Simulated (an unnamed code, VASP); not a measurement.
# The cost of calculations on Ca2ZrSe4

The system is a crystal of composition Ca2ZrSe4. A relaxation of cell and atoms at the r²SCAN+rVV10 level (7 atoms, 4×4×6 k mesh) needed 1.7 min in the unnamed code, on 4 threads of an Arm Neoverse V1.

Starting cell: 7 atoms, space group P4/mmm, edges of 6.984, 6.984 and 3.761 Å, angles of 90°, 26.21 Å³ per atom. Relaxation of cell and atoms, computed with the unnamed code. Settings: plane waves to 500 eV with PAW; a 4×4×6 k mesh; no spin polarisation. r²SCAN+rVV10 took 1.7 min on 4 threads of an Arm Neoverse V1. Result: relaxed volume 27.04 Å³/atom, no gap.

The cell is the same as at the start above. Single point with forces and stress, run with VASP 6.6.1. Settings: plane waves to 500 eV with PAW (Ca_sv, Se, Zr_sv); a 4×4×6 k mesh; no spin polarisation; PBEsol, with 1 MPI rank on an Intel Xeon (Emerald Rapids). Result: no gap, pressure 0.1 GPa, largest force 0.022 eV/Å.

The r²SCAN+rVV10 run was launched with `dft run input.yaml --threads 4 --pin off --max-ram 4608MiB --backend cpu --events-out ev --progress --plain --runs-dir out`.

Times are wall-clock times, each measured once on a host shared with other jobs, which makes it rough. The times of the unnamed code are those of a development build of December 2026. The results hold for the settings shown, and need not be converged.
